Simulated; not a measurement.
What PBE and PBE0 cost for Li7H7

Li7H7 has 14 atoms, and is taken here with a charge of +1 and with spin multiplicity 2. A run at the PBE0-D4/def2-TZVP level (140 basis functions) took 4.5 s, on 4 threads of an Arm Neoverse V1, building on an earlier run. Every run below took under ten seconds.

Neighbour distances: Li–Li 2.45 to 3.19 Å, Li–H 1.66 to 1.94 Å. Single points, computed with an electronic-structure code. Settings: def2-TZVP (140 functions); unrestricted; no search from other starts; started from an earlier run. Each one ran with 4 threads of an Arm Neoverse V1.

Method     Energy (hartree)  Wall time
PBE-D4     −56.48992         3.0 s
r²SCAN-D4  −56.62675         6.5 s
PBE0-D4    −56.51391         4.5 s

No ratio to PBE-D4 is drawn for r²SCAN-D4 or PBE0-D4, because of a start from an earlier run.

The PBE0-D4 run was launched with:
    dft run in.yaml --threads 4 --pin off --events-out ev --progress --plain --max-ram 3916MiB

Each time is the wall time of a single run on a host shared with other jobs, which makes it rough. The times of the program are those of a development build of December 2026. The results hold for the settings shown, and need not be converged.
